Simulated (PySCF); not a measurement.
# C4H3ClF4 at 2 levels of theory: results, times and hardware

C4H3ClF4 (SMILES CC(Cl)=C(F)C(F)(F)F) has 12 atoms, and is taken here as neutral and with spin multiplicity 1. An NMR calculation at the PBE0/pcSseg-1 level (175 basis functions) needed 16 s in PySCF, on 1 thread of an Arm Neoverse V2. Every run below took under a minute.

Neighbour distances: C–Cl 1.72 Å, C–F 1.33 to 1.35 Å, C–C 1.34 to 1.51 Å, C–H 1.09 Å. NMR calculations, run with PySCF 2.14.0 (with in-house routines). Settings: density fitting. Hardware for each run: 1 thread of an Arm Neoverse V2.

| Method | Basis | Mean C shielding (ppm) | Mean H shielding (ppm) | HOMO–LUMO gap (eV) | Wall time |
| --- | --- | --- | --- | --- | --- |
| HSE06 | cc-pVDZ (145 functions) | 91.1 | 29.71 | 6.11 | 20 s |
| PBE0 | pcSseg-1 (175 functions) | 75.6 | 29.46 | 6.87 | 16 s |

No ratio is drawn from the two times, since the runs differ in settings.

Each time is the wall time of a single run on a shared host, where other jobs can slow it. Results belong to these settings; their convergence is not shown here.
